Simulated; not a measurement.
# C5H6OSSe: results and run times by method

C5H6OSSe (SMILES COc1ccc(S)[se]1) has 14 atoms, and is taken here as neutral and with spin multiplicity 1. A run at the CCSD(T)/def2-SVP level (164 basis functions) took 42 s, on 2 threads of an Intel Xeon 6975P-C (Granite Rapids).

Neighbour distances include: C–Se 1.90 to 1.91 Å, C–S 1.76 Å, C–O 1.34 to 1.42 Å, C–C 1.38 to 1.43 Å. Single points, computed with an electronic-structure code. Hardware for each run: 2 threads of an Intel Xeon 6975P-C (Granite Rapids).
- MP2 (def2-TZVPP, 360 functions; 20 frozen orbitals): 18 s; energy −3066.62037 hartree, correlation energy −1.49515 hartree
- CCSD(T) (def2-SVP, 164 functions; 20 frozen orbitals): 42 s; energy −3065.69664 hartree, correlation energy −1.31327 hartree

No cost ratio is given, since the runs differ in settings.

Another geometry was used too. Neighbour distances include: C–Se 1.89 Å, C–S 1.77 Å, C–O 1.34 to 1.40 Å, C–C 1.36 to 1.41 Å. Single point, computed with an electronic-structure code. Settings: def2-SVP (164 functions); no search from other starts. r²SCAN-D4 took 2.6 s on 2 threads of an Intel Xeon 6975P-C (Granite Rapids). Result: energy −3068.27683 hartree, HOMO–LUMO gap 4.01 eV.

The CCSD(T)/def2-SVP run was launched with `dft run input.yaml --threads 2 --pin off --max-ram 5220MiB --events-out events.jsonl --progress --plain --runs-dir runs`.

Times are wall-clock times, each measured once on a host shared with other jobs, which makes it rough. The times of the program are those of a development build of December 2026. Unless noted, its times include a search for a lower state from other starts. The results hold for the settings shown, and need not be converged.
